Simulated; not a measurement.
# C6H7O2P: results and run times by method

C6H7O2P (SMILES COc1ccc(O)cp1) has 16 atoms, and is taken here as neutral and with spin multiplicity 1. A run at the CCSD(T)/def2-SVP level (165 basis functions) took 2.6 min, on 2 threads of an Arm Neoverse V2.

Neighbour distances include: C–P 1.75 to 1.77 Å, C–O 1.36 to 1.41 Å, C–C 1.38 to 1.41 Å, O–H 0.97 Å. Single points, run with an electronic-structure code. Hardware for each run: 2 threads of an Arm Neoverse V2.
- MP2 (def2-TZVPP, 388 functions; 13 frozen orbitals): 38 s; energy −723.44723 hartree, correlation energy −1.58111 hartree
- CCSD(T) (def2-SVP, 165 functions; 13 frozen orbitals): 2.6 min; energy −722.69121 hartree, correlation energy −1.38045 hartree

No ratio is drawn from the two times, since the runs differ in settings.

Another geometry was used too. Neighbour distances include: C–P 1.73 to 1.75 Å, C–O 1.36 to 1.40 Å, C–C 1.37 to 1.40 Å, O–H 0.96 Å. Single point, run with an electronic-structure code. Settings: def2-SVP (165 functions); no search from other starts. r²SCAN-D4 took 5.7 s on 2 threads of an Arm Neoverse V2. Result: energy −724.00548 hartree, HOMO–LUMO gap 3.36 eV.

The CCSD(T)/def2-SVP run was launched with `dft run input.yaml --threads 2 --pin off --max-ram 5220MiB --events-out events.jsonl --progress --plain --runs-dir runs`.

Times are wall-clock times, each measured once on a host shared with other jobs, which makes it rough. The times of the program are those of a development build of December 2026. Unless noted, its times include a search for a lower state from other starts. The results hold for the settings shown, and need not be converged.
